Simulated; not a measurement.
# How long does CCSD(T) take for C2H4OSSi?

C2H4OSSi (SMILES O=C[SiH]1CS1) has 9 atoms, and is taken here as neutral and with spin multiplicity 1. A run at the CCSD(T)/def2-TZVPP level (233 basis functions) took 78 s, on 4 threads of an Arm Neoverse V2. Every run below took under five minutes.

Neighbour distances include: Si–S 2.09 Å, C–S 1.85 Å, Si–C 1.84 to 1.91 Å, C–O 1.20 Å. Single points, computed with an electronic-structure code. Each run used 4 threads of an Arm Neoverse V2.

| Method | Basis | Energy (hartree) | Correlation energy (hartree) | HOMO–LUMO gap (eV) | Dipole (D) | Wall time | Notes |
| --- | --- | --- | --- | --- | --- | --- | --- |
| LDA | def2-TZVPP (233 functions) | −837.80337 | – | 2.51 | – | 1.0 s |  |
| revPBE-D4 | def2-TZVPP (233 functions) | −841.44266 | – | 2.67 | – | 1.6 s |  |
| B97M-V | def2-TZVPP (233 functions) | −841.39733 | – | 3.24 | – | 7.0 s |  |
| r²SCAN-D4 | def2-TZVPP (233 functions) | −841.45764 | – | 3.04 | 1.97 | 3.9 s | also forces |
| HSE06-D4 | def2-TZVPP (233 functions) | −841.14120 | – | 4.22 | – | 2.5 s |  |
| PBE0-D4 | def2-TZVPP (233 functions) | −841.16311 | – | 5.01 | – | 2.3 s |  |
| r²SCAN0-D4 | def2-TZVPP (233 functions) | −841.42516 | – | 5.26 | – | 4.0 s |  |
| PBE-QIDH | def2-TZVPP (233 functions) | −840.95781 | – | – | – | 4.3 s | 13 frozen orbitals |
| MP2 | def2-QZVPP (431 functions) | −840.38029 | −0.90270 | – | – | 16 s | 13 frozen orbitals |
| RPA@PBE | def2-TZVPP (233 functions) | −840.75860 | −1.37359 | – | – | 4.3 s | 13 frozen orbitals |
| CCSD(T) | def2-TZVPP (233 functions) | −840.36886 | −0.91816 | – | – | 78 s | 13 frozen orbitals |

With matching settings and hardware, PBE-QIDH/def2-TZVPP took about 4.3 times as long as LDA/def2-TZVPP, RPA@PBE/def2-TZVPP about 4.3 times and CCSD(T)/def2-TZVPP about 78 times. No ratio to LDA/def2-TZVPP is drawn for r²SCAN-D4/def2-TZVPP or MP2/def2-QZVPP, since the runs differ in settings.

Neighbour distances at the start include: Si–S 2.13 Å, C–S 1.87 Å, Si–C 1.87 to 1.93 Å, C–O 1.22 Å. Geometry optimisations, run with an electronic-structure code.

| Method | Basis | Energy (hartree) | Dipole (D) | Wall time | Hardware |
| --- | --- | --- | --- | --- | --- |
| PBE-D4 | def2-SVP (98 functions) | −840.68082 | 1.68 | 19 s | 1 thread, Arm Neoverse V1 |
| r²SCAN-D4 | def2-SVP (98 functions) | −841.03456 | 1.80 | 62 s | 1 thread, Arm Neoverse V1 |
| HF | def2-SVP (98 functions) | −839.02503 | 1.82 | 36 s | 1 thread, Arm Neoverse N1 |
| PBE0-D4 | def2-TZVP (191 functions) | −841.16170 | 1.92 | 23 s | 4 threads, Arm Neoverse V2 |

No ratio to PBE-D4/def2-SVP is drawn for r²SCAN-D4/def2-SVP or PBE0-D4/def2-TZVP, because of different hardware or settings or possibly different numbers of steps.

The CCSD(T)/def2-TZVPP run was launched with `dft run in.yaml --threads 4 --pin off --events-out ev --progress --plain --max-ram 10444MiB`.

Times are wall-clock times, each measured once on a shared host, where other jobs can slow it. The times of the program are those of a development build of December 2026. Unless noted, its times include a search for a lower state from other starts. The results hold for the settings shown, and need not be converged.
